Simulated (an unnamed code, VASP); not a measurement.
# Cd3GeTe4: results and run times by method

The system is a crystal of composition Cd3GeTe4. A relaxation of cell and atoms at the r²SCAN+rVV10 level (8 atoms, 6×6×2 k mesh) needed 76 s in the unnamed code, on 4 threads of an Arm Neoverse V1.

Starting cell: 8 atoms, space group P4/mmm, edges of 4.209, 4.209 and 12.026 Å, angles of 90°, 26.64 Å³ per atom. Relaxation of cell and atoms, run with the unnamed code. Further output: fields on a grid. Settings: plane waves to 500 eV with PAW; a 6×6×2 k mesh; no spin polarisation. r²SCAN+rVV10 took 76 s on 4 threads of an Arm Neoverse V1. Result: relaxed volume 27.22 Å³/atom, no gap.

The cell is the same as at the start above. Single point with forces, stress and fields on a grid, run with VASP 6.6.1. Settings: plane waves to 500 eV with PAW (Cd, Ge_d, Te); a 6×6×2 k mesh; no spin polarisation; PBEsol. Result: no gap, pressure 0.2 GPa, largest force 0.015 eV/Å.

The r²SCAN+rVV10 run was launched with `dft run input.yaml --threads 4 --pin off --max-ram 4608MiB --backend cpu --events-out ev --progress --plain --runs-dir out`.

Each time is the wall time of a single run on a host shared with other jobs, which makes it rough. The unnamed code was a development build of December 2026, and later builds may differ in speed. Results belong to these settings; their convergence is not shown here.
